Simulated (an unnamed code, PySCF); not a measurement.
# The cost of calculations on C5H8O2

C5H8O2 (SMILES CC1(C)COC1=O) has 15 atoms, and is taken here as neutral and with spin multiplicity 1. A run at the CCSD(T)/def2-TZVPP level (329 basis functions) took 17 s in the unnamed code, on one NVIDIA H100 GPU and 2 threads of an AMD EPYC 7R13 (Zen 3).

Neighbour distances: C–O 1.19 to 1.45 Å, C–C 1.52 to 1.54 Å, C–H 1.09 Å. Single points, run with the unnamed code. Each one ran with one NVIDIA H100 GPU and 2 threads of an AMD EPYC 7R13 (Zen 3).

| Method | Basis | Energy (hartree) | Correlation energy (hartree) | HOMO–LUMO gap (eV) | Dipole (D) | Wall time | Notes |
| --- | --- | --- | --- | --- | --- | --- | --- |
| LDA | def2-TZVPP (329 functions) | −343.04405 | – | 5.44 | – | 10 s |  |
| revPBE-D4 | def2-TZVPP (329 functions) | −345.86488 | – | 5.55 | – | 11 s |  |
| B97M-V | def2-TZVPP (329 functions) | −345.89116 | – | 6.30 | – | 11 s |  |
| r²SCAN-D4 | def2-TZVPP (329 functions) | −345.74063 | – | 6.07 | 4.20 | 14 s | also forces |
| HSE06-D4 | def2-TZVPP (329 functions) | −345.52396 | – | 7.40 | – | 14 s |  |
| PBE0-D4 | def2-TZVPP (329 functions) | −345.54294 | – | 8.20 | – | 13 s |  |
| r²SCANh-D4 | def2-TZVPP (329 functions) | −345.72244 | – | 7.07 | – | 18 s |  |
| PBE-QIDH | def2-TZVPP (329 functions) | −345.48214 | – | – | – | 17 s | 7 frozen orbitals |
| MP2 | def2-QZVPP (639 functions) | −345.25334 | −1.38569 | – | – | 14 s | 7 frozen orbitals |
| RPA@PBE | def2-TZVPP (329 functions) | −345.83765 | −2.06370 | – | – | 15 s | 7 frozen orbitals |
| CCSD(T) | def2-TZVPP (329 functions) | −345.24275 | −1.39047 | – | – | 17 s | 7 frozen orbitals |

No ratio to LDA/def2-TZVPP is drawn for the higher levels, because of different settings or a GPU on a shared host. A busy host probably lengthened these runs.

Another geometry was used too. Neighbour distances: C–O 1.19 to 1.44 Å, C–C 1.52 to 1.54 Å, C–H 1.09 Å. Single points, computed with PySCF 2.14.0. Settings: 6-31G* (114 functions). Each run used 1 thread of an Intel Xeon at 2.5 GHz (Skylake/Cascade Lake).

| Method | Energy (hartree) | HOMO–LUMO gap (eV) | Dipole (D) | Notes |
| --- | --- | --- | --- | --- |
| PBE | −345.36188 | 5.50 | 3.82 |  |
| r²SCAN | −345.58538 | 6.06 | 4.05 |  |
| PBE0 | −345.39159 | 8.24 | 4.11 |  |
| B2PLYP | −345.41043 | – | – | 7 frozen orbitals |

The CCSD(T)/def2-TZVPP run was launched with `dft run in.yaml --threads 2 --pin off --events-out ev --progress --plain --max-ram 32768MiB --backend cuda --devices 0, --max-vram 18GiB`.

Times are wall-clock times, each measured once on a host shared with other jobs, which makes it rough. Other jobs may have used the GPU too. The unnamed code was a development build of December 2026, and later builds may differ in speed. Unless noted, its times include a search for a lower state from other starts. The results hold for the settings shown, and need not be converged.
